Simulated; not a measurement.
# What HF and r²SCAN cost for BSiSe

BSiSe (SMILES B#[Se]#[Si]) has 3 atoms, and is taken here as neutral and with spin multiplicity 2. A run at the r²SCAN-D4/def2-SVP level (64 basis functions) took 5.7 s, on 1 thread of an Arm Neoverse V1.

Neighbour distances: Si–Se 2.36 Å, B–Se 1.80 Å. Single points, computed with an electronic-structure code. Settings: unrestricted. Each one ran with 1 thread of an Arm Neoverse V1.
- r²SCAN-D4 (def2-SVP, 64 functions; no search from other starts): 5.7 s; energy −2715.28831 hartree
- HF (STO-3G, 32 functions): 1.7 s; energy −2683.36712 hartree

No ratio is drawn from the two times, since the runs differ in settings. ⟨S²⟩ of the unrestricted determinant reaches 1.24, against 0.75 for a pure spin state.

The r²SCAN-D4/def2-SVP run was launched with `dft run input.yaml --threads 1 --pin off --max-ram 2610MiB --events-out events.jsonl --progress --plain --runs-dir runs`.

Times are wall-clock times, each measured once on a host shared with other jobs, which makes it rough. The times of the program are those of a development build of December 2026. Unless noted, its times include a search for a lower state from other starts. Results belong to these settings; their convergence is not shown here.
